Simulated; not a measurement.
# Timings for CH7GaSi2: LDA, CCSD(T) and more

CH7GaSi2 has 11 atoms, and is taken here as neutral and with spin multiplicity 1. A run at the CCSD(T)/def2-TZVPP level (261 basis functions) took 2.6 min, on 4 threads of an Arm Neoverse V1. Every run below took under five minutes.

Neighbour distances include: Ga–Si 2.42 to 2.89 Å, Ga–C 2.01 Å, Si–Si 2.35 Å, Si–C 1.89 Å. Single points, computed with an electronic-structure code. Each one ran with 4 threads of an Arm Neoverse V1.

| Method | Basis | Energy (hartree) | Correlation energy (hartree) | HOMO–LUMO gap (eV) | Dipole (D) | Wall time | Notes |
| --- | --- | --- | --- | --- | --- | --- | --- |
| LDA | def2-TZVPP (261 functions) | −2540.40882 | – | 2.94 | – | 1.6 s |  |
| revPBE-D4 | def2-TZVPP (261 functions) | −2545.92305 | – | 3.11 | – | 2.5 s |  |
| B97M-V | def2-TZVPP (261 functions) | −2545.65686 | – | 3.33 | – | 11 s |  |
| r²SCAN-D4 | def2-TZVPP (261 functions) | −2546.08031 | – | 3.45 | 0.94 | 6.0 s | also forces |
| HSE06-D4 | def2-TZVPP (261 functions) | −2545.61195 | – | 4.03 | – | 4.3 s |  |
| PBE0-D4 | def2-TZVPP (261 functions) | −2545.62925 | – | 4.78 | – | 4.0 s |  |
| r²SCAN0-D4 | def2-TZVPP (261 functions) | −2546.04456 | – | 5.02 | – | 6.5 s |  |
| PBE-QIDH | def2-TZVPP (261 functions) | −2545.10431 | – | – | – | 7.0 s | 20 frozen orbitals |
| MP2 | def2-QZVPP (496 functions) | −2544.04971 | −0.92677 | – | – | 27 s | 20 frozen orbitals |
| RPA@PBE | def2-TZVPP (261 functions) | −2544.13198 | −1.14101 | – | – | 5.5 s | 20 frozen orbitals |
| CCSD(T) | def2-TZVPP (261 functions) | −2543.79161 | −0.72794 | – | – | 2.6 min | 20 frozen orbitals |

At the same numerical settings on the same kind of machine, PBE-QIDH/def2-TZVPP took about 4.4 times as long as LDA/def2-TZVPP, RPA@PBE/def2-TZVPP about 3.4 times and CCSD(T)/def2-TZVPP about 98 times. No ratio to LDA/def2-TZVPP is drawn for r²SCAN-D4/def2-TZVPP or MP2/def2-QZVPP, since the runs differ in settings.

The CCSD(T)/def2-TZVPP run was launched with `dft run in.yaml --threads 4 --pin off --events-out ev --progress --plain --max-ram 10444MiB`.

Each time is the wall time of a single run on a shared host, where other jobs can slow it. The times of the program are those of a development build of December 2026. Unless noted, its times include a search for a lower state from other starts. Results belong to these settings; their convergence is not shown here.
